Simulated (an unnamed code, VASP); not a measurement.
# Cd15InI32: PBEsol and HSE06

The system is a slab of composition Cd15InI32. A run at the HSE06 level (48 atoms, 1×1×1 k mesh) needed 2.7 min in the unnamed code, on one NVIDIA H100 GPU and 11 threads of an AMD EPYC 7R13 (Zen 3).

Cell: 48 atoms, edges of 16.868, 16.868 and 18.000 Å, angles of 90°, 90° and 120°. Single point with forces, populations, fields on a grid and analysis of states, run with the unnamed code. Settings: plane waves to 420 eV with PAW; a 1×1×1 k mesh; spin-polarised. HSE06 took 2.7 min on one NVIDIA H100 GPU and 11 threads of an AMD EPYC 7R13 (Zen 3). Result: largest force 0.179 eV/Å.

At one k point in this cell, the results of HSE06 may be off.

The cell is the same as above. Single point with forces, stress and populations, run with VASP 6.6.1. Settings: plane waves to 400 eV with PAW (Cd, I, In_d); a 1×1×1 k mesh; spin-polarised. Result: largest force 0.039 eV/Å, net moment 0.11 μB.

A busy host probably lengthened the run of PBEsol.

The HSE06 run was launched with `dft run in.yaml --threads 11 --pin off --max-ram 112100MiB --runs-dir r --events-out ev --progress --plain --backend cuda --devices 0, --max-vram 75GiB`.

Times are wall-clock times, each measured once on a shared host, where other jobs can slow it. Other jobs may have used the GPU too. The unnamed code was a development build of December 2026, and later builds may differ in speed. With spin, its times can include a search for a lower state. Results belong to these settings; their convergence is not shown here.
